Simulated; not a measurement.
# The cost of calculations on BeS

The system is a crystal of composition BeS. A run at the r²SCAN level (8 atoms, 6×6×6 k mesh) needed 37 s, on 1 thread of an Arm Neoverse V1, building on an earlier run. Every run below took under a minute.

Cell: 8 atoms, space group I4cm, edges of 5.553 Å, angles of 105.2°, 105.2° and 118.5°, 16.16 Å³ per atom. Single points, computed with an electronic-structure code. Settings: no spin polarisation. Each run used 1 thread of an Arm Neoverse V1.
- PBE (plane waves to 420 eV with PAW; 4×4×4 mesh; also forces and stress): 4.5 s; gap 4.05 eV, pressure 0.0 GPa
- r²SCAN (plane waves to 500 eV with PAW; 6×6×6 mesh; started from an earlier run; also analysis of states): 37 s; gap 4.44 eV

No cost ratio is given, since the runs differ in settings.

The r²SCAN run was launched with `dft run input.yaml --threads 1 --pin off --max-ram 2560MiB --backend cpu --events-out ev --progress --plain --runs-dir out`.

Times are wall-clock times, each measured once on a host shared with other jobs, which makes it rough. The times of the program are those of a development build of December 2026. Gaps are read on the k mesh, which can miss the band edges. The results hold for the settings shown, and need not be converged.
